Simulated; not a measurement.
# C6H7NO2: results and run times by method

C6H7NO2 (SMILES C=Cc1ncoc1OC) has 16 atoms, and is taken here as neutral and with spin multiplicity 1. A run at the CCSD(T)/def2-SVP level (161 basis functions) took 3.0 min, on 2 threads of an Intel Xeon at 2.5 GHz (Skylake/Cascade Lake).

Neighbour distances: C–O 1.33 to 1.42 Å, C–N 1.29 to 1.40 Å, C–C 1.34 to 1.45 Å, C–H 1.09 to 1.10 Å. Single points, computed with an electronic-structure code. Each run used 2 threads of an Intel Xeon at 2.5 GHz (Skylake/Cascade Lake).
- MP2 (def2-TZVPP, 377 functions; 9 frozen orbitals): 58 s; energy −437.18693 hartree, correlation energy −1.61848 hartree
- CCSD(T) (def2-SVP, 161 functions; 9 frozen orbitals): 3.0 min; energy −436.48371 hartree, correlation energy −1.41499 hartree

No cost ratio is given, since the runs differ in settings.

Another geometry was used too. Neighbour distances: C–O 1.34 to 1.42 Å, C–N 1.28 to 1.38 Å, C–C 1.33 to 1.44 Å, C–H 1.07 to 1.09 Å. Single point, computed with an electronic-structure code. Settings: def2-SVP (161 functions); no search from other starts. r²SCAN-D4 took 2.0 s on 2 threads of an Intel Xeon 6975P-C (Granite Rapids). Result: energy −437.43289 hartree, HOMO–LUMO gap 4.00 eV.

The CCSD(T)/def2-SVP run was launched with `dft run input.yaml --threads 2 --pin off --max-ram 5220MiB --events-out events.jsonl --progress --plain --runs-dir runs`.

Each time is the wall time of a single run on a shared host, where other jobs can slow it. The times of the program are those of a development build of December 2026. Unless noted, its times include a search for a lower state from other starts. Results belong to these settings; their convergence is not shown here.
